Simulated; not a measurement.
# C5H11NSi: results and run times by method

C5H11NSi has 18 atoms, and is taken here with a charge of +1 and with spin multiplicity 2. A run at the CCSD(T)/def2-TZVPP level (382 basis functions) finished in 2.7 min, on one NVIDIA H100 GPU and 2 threads of an AMD EPYC 7R13 (Zen 3). Every run below took under five minutes.

Neighbour distances include: Si–N 1.73 Å, C–N 1.38 to 1.45 Å, C–C 1.32 to 1.50 Å, Si–H 1.48 to 1.49 Å. Single points, run with an electronic-structure code. Settings: unrestricted. Hardware for each run: one NVIDIA H100 GPU and 2 threads of an AMD EPYC 7R13 (Zen 3).

| Method | Basis | Energy (hartree) | Correlation energy (hartree) | Wall time | Notes |
| --- | --- | --- | --- | --- | --- |
| PBE-D4 | def2-TZVPP (382 functions) | −540.69589 | – | 7.5 s |  |
| r²SCAN-D4 | def2-TZVPP (382 functions) | −540.99904 | – | 11 s |  |
| B3LYP-D4 | def2-TZVPP (382 functions) | −541.23023 | – | 11 s |  |
| PBE0-D4 | def2-TZVPP (382 functions) | −540.75298 | – | 6.5 s |  |
| ωB97M-V | def2-TZVPP (382 functions) | −541.02277 | – | 11 s |  |
| B2PLYP | def2-TZVPP (382 functions) | −540.82207 | – | 16 s | 11 frozen orbitals |
| MP2 | def2-QZVPP (742 functions) | −540.14098 | −1.16978 | 45 s | 11 frozen orbitals |
| CCSD(T) | def2-TZVPP (382 functions) | −540.17959 | −1.22905 | 2.7 min | 11 frozen orbitals |

No ratio to PBE-D4/def2-TZVPP is drawn for the higher levels, because of different settings or searches for a lower state. ⟨S²⟩ of the unrestricted determinant reaches 0.91, against 0.75 for a pure spin state.

The CCSD(T)/def2-TZVPP run was launched with `dft run in.yaml --threads 2 --pin off --events-out ev --progress --plain --max-ram 32768MiB --backend cuda --devices 0, --max-vram 18GiB`.

Times are wall-clock times, each measured once on a shared host, where other jobs can slow it. Other jobs may have used the GPU too. The program was a development build of December 2026, and later builds may differ in speed. Unless noted, its times include a search for a lower state from other starts. The results hold for the settings shown, and need not be converged.
